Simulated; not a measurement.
# The cost of calculations on ZrTi5N6

The system is a crystal of composition ZrTi5N6. A run at the r²SCAN level (12 atoms, 12×12×4 k mesh) needed 70 s, on 4 threads of an Arm Neoverse V1. Every run below took under five minutes.

Cell: 12 atoms, space group P4/mmm, edges of 3.060, 3.060 and 12.937 Å, angles of 90°, 10.09 Å³ per atom. Single points with forces and stress, run with an electronic-structure code. Settings: no spin polarisation.

| Method | Basis | k mesh | Gap (eV) | Pressure (GPa) | Largest force (eV/Å) | Wall time | Hardware | Notes |
| --- | --- | --- | --- | --- | --- | --- | --- | --- |
| PBE | PAW, 420 eV | 8×8×2 | none | 0.2 | 0.031 | 3.7 s | 4 threads, Arm Neoverse V1 |  |
| PBEsol | PAW, 420 eV | 12×12×4 | none | −8.1 | 0.037 | 67 s | 1 thread, Intel Xeon 6975P-C (Granite Rapids) | also bands on a path, DOS, populations and fields on a grid |
| r²SCAN | PAW, 500 eV | 12×12×4 | none | −2.6 | 0.087 | 70 s | 4 threads, Arm Neoverse V1 | also bands on a path, DOS, populations and fields on a grid |

No ratio to PBE is drawn for r²SCAN, since the runs differ in settings.

The r²SCAN run was launched with `dft run input.yaml --threads 4 --pin off --max-ram 8192MiB --backend cpu --events-out ev --progress --plain --runs-dir out`.

Times are wall-clock times, each measured once on a host shared with other jobs, which makes it rough. The times of the program are those of a development build of December 2026. Results belong to these settings; their convergence is not shown here.
